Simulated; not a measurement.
# Timings for Sr8Hf8NO23: PBEsol and HSE06

The system is a supercell of composition Sr8Hf8NO23 with a charge of +1 per cell. A run at the HSE06 level (40 atoms, 1×1×1 shifted k mesh) needed 25 s, on one NVIDIA GB300 GPU and 8 threads of an Arm Neoverse V2. Every run below took under a minute.

Cell: 40 atoms, edges of 8.211 Å, angles of 90°, 13.84 Å³ per atom. Single point with forces, populations and analysis of states, computed with an electronic-structure code. Settings: plane waves to 420 eV with PAW; a 1×1×1 shifted k mesh; spin-polarised; symmetry off. HSE06 took 25 s on one NVIDIA GB300 GPU and 8 threads of an Arm Neoverse V2. Result: gap 2.39 eV, largest force 0.989 eV/Å, net moment 2.00 μB.

The forces show that the atoms are well away from equilibrium.

Starting cell: 40 atoms, edges of 8.211 Å, angles of 90°, 13.84 Å³ per atom. Its atoms' positions may differ from those above. Relaxation of the atoms, computed with an electronic-structure code. Further output: populations. Settings: plane waves to 420 eV with PAW; a 1×1×1 shifted k mesh; spin-polarised; symmetry off. PBEsol took 14 s on one NVIDIA GB300 GPU and 8 threads of an Arm Neoverse V2. Result: gap 0.78 eV, net moment 2.00 μB.

The HSE06 run was launched with `dft run in.yaml --threads 8 --pin off --max-ram 118750MiB --runs-dir r --events-out ev --progress --plain --backend cuda --devices 0,`.

Times are wall-clock times, each measured once on a shared host, where other jobs can slow it. Other jobs may have used the GPU too. The program was a development build of December 2026, and later builds may differ in speed. With spin, its times can include a search for a lower state. Gaps lie between the cell's highest filled and lowest empty level on the k mesh. The 1×1×1 mesh is coarse, and a denser one would cost more. Results belong to these settings; their convergence is not shown here.
